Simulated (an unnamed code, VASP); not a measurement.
# The cost of calculations on HgBr2

The system is a slab of composition HgBr2. A run at the HSE06 level (3 atoms, 6×6×1 k mesh) finished in 27 s in the unnamed code, on one NVIDIA H100 GPU and 2 threads of an AMD EPYC 7R13 (Zen 3).

Cell: 3 atoms, edges of 4.072, 4.072 and 29.810 Å, angles of 90°, 90° and 120°. Single points with forces, stress and bands on a path, run with the unnamed code. Settings: no spin polarisation.

| Method | Basis | k mesh | Gap (eV) | Largest force (eV/Å) | Wall time | Hardware |
| --- | --- | --- | --- | --- | --- | --- |
| PBE | PAW, 420 eV | 12×12×1 | 2.12 | 0.155 | 7.8 s | 2 threads, AMD EPYC 7R13 (Zen 3) |
| r²SCAN | PAW, 500 eV | 12×12×1 | 2.54 | 0.000 | 15 s | 2 threads, AMD EPYC 7R13 (Zen 3) |
| HSE06 | PAW, 420 eV | 6×6×1 | 3.17 | 0.086 | 27 s | 1 × NVIDIA H100 + 2 threads, AMD EPYC 7R13 (Zen 3) |
| r²SCAN0 | PAW, 500 eV | 6×6×1 | 4.15 | 0.164 | 39 s | 1 × NVIDIA H100 + 2 threads, AMD EPYC 7R13 (Zen 3) |
| r²SCANh | PAW, 500 eV | 6×6×1 | 3.17 | 0.069 | 59 s | 1 × NVIDIA H100 + 2 threads, AMD EPYC 7R13 (Zen 3) |

No ratio to PBE is drawn for the higher levels, since the runs differ in hardware or settings.

Another structure of this composition, at the start: 3 atoms, edges of 4.132, 4.132 and 29.810 Å, angles of 90°, 90° and 120°. Relaxations of the atoms and part of the cell, run with the unnamed code. Settings: a 6×6×1 k mesh; no spin polarisation. Each run used one NVIDIA H100 GPU and 2 threads of an AMD EPYC 7R13 (Zen 3).

| Method | Basis | Gap (eV) | Wall time |
| --- | --- | --- | --- |
| LDA | PAW, 420 eV | 2.09 | 6.6 s |
| r²SCAN | PAW, 500 eV | 2.54 | 14 s |

No cost ratio is given, since the runs differ in settings.

Cell: 3 atoms, edges of 4.072, 4.072 and 29.810 Å, angles of 90°, 90° and 120°. Single points with forces and stress, run with VASP 6.6.1. Settings: no spin polarisation.

| Method | Basis | k mesh | Gap (eV) | Largest force (eV/Å) | Hardware | Notes |
| --- | --- | --- | --- | --- | --- | --- |
| PBE | PAW (Br, Hg), 400 eV | 12×12×1 | 2.11 | 0.189 | 1 MPI rank, Intel Xeon |  |
| r²SCAN | PAW (Br, Hg), 440 eV | 6×6×1 | 2.52 | 0.038 | 1 MPI rank, AMD EPYC (Zen 5) |  |
| r²SCAN0 | PAW (Br, Hg), 440 eV | 6×6×1 | 4.14 | 0.135 | 1 MPI rank, Intel Xeon | also fields on a grid |

The starting cell is the same as just above. Relaxation of the atoms and part of the cell, computed with the unnamed code. Settings: plane waves to 420 eV with PAW; a 6×6×1 k mesh; no spin polarisation. HSE06 took 98 s on one NVIDIA H100 GPU and 2 threads of an AMD EPYC 7R13 (Zen 3). Result: gap 3.18 eV.

Each step of the r²SCAN0 (VASP) run was launched with `mpirun -np 1 vasp_std > vasp.out`.

Times are wall-clock times, each measured once on a shared host, where other jobs can slow it. Other jobs may have used the GPU too. The times of the unnamed code are those of a development build of December 2026. Gaps lie between the cell's highest filled and lowest empty level on the k mesh. The results hold for the settings shown, and need not be converged.
